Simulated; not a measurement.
# ZrSeO: results and run times by method

The system is a crystal of composition ZrSeO. A relaxation of cell and atoms at the r²SCAN level (12 atoms, 6×6×6 k mesh) finished in 6.0 min, on 2 threads of an Arm Neoverse V1. Every run below took under ten minutes.

Starting cell: 12 atoms, space group P4_2/mmc, edges of 5.837 Å, angles of 90°, 16.57 Å³ per atom. Relaxation of cell and atoms, run with an electronic-structure code. Further output: fields on a grid. Settings: plane waves to 500 eV with PAW; a 6×6×6 k mesh; no spin polarisation. r²SCAN took 6.0 min on 2 threads of an Arm Neoverse V1. Result: relaxed volume 17.82 Å³/atom, gap 0.06 eV.

Starting cell: 12 atoms, space group P4_2/mmc, edges of 5.857 Å, angles of 90°, 16.74 Å³ per atom. Relaxation of cell and atoms, computed with an electronic-structure code. Further output: fields on a grid. Settings: plane waves to 420 eV with PAW; a 6×6×6 k mesh; no spin polarisation. PBE took 3.0 min on 2 threads of an Arm Neoverse V2. Result: relaxed volume 18.08 Å³/atom, gap 0.10 eV.

The r²SCAN run was launched with `dft run input.yaml --threads 2 --pin off --max-ram 5120MiB --backend cpu --events-out ev --progress --plain --runs-dir out`.

Times are wall-clock times, each measured once on a host shared with other jobs, which makes it rough. The program was a development build of December 2026, and later builds may differ in speed. Gaps are read on the k mesh, which can miss the band edges. The results hold for the settings shown, and need not be converged.
